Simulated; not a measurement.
# ZnSiH3O: results and run times by method

ZnSiH3O has 6 atoms, and is taken here with a charge of +1 and with spin multiplicity 1. A run at the r²SCAN-D4/def2-SVP level (78 basis functions) finished in 3.9 s, on 1 thread of an Arm Neoverse N1. Every run below took under ten seconds.

Neighbour distances: Zn–Si 2.42 Å, Si–O 1.58 Å, O–H 0.96 Å. No bond of normal length joins ZnSiHO, H and H, which come within 0.83 Å. Single points, computed with an electronic-structure code. Each run used 1 thread of an Arm Neoverse N1.

| Method | Basis | Energy (hartree) | HOMO–LUMO gap (eV) | Wall time | Notes |
| --- | --- | --- | --- | --- | --- |
| r²SCAN-D4 | def2-SVP (78 functions) | −2145.11899 | 2.56 | 3.9 s | no search from other starts |
| HF | STO-3G (35 functions) | −2118.20908 | – | 2.3 s |  |

No cost ratio is given, since the runs differ in settings.

The r²SCAN-D4/def2-SVP run was launched with `dft run input.yaml --threads 1 --pin off --max-ram 2610MiB --events-out events.jsonl --progress --plain --runs-dir runs`.

Times are wall-clock times, each measured once on a host shared with other jobs, which makes it rough. The program was a development build of December 2026, and later builds may differ in speed. Unless noted, its times include a search for a lower state from other starts. Results belong to these settings; their convergence is not shown here.
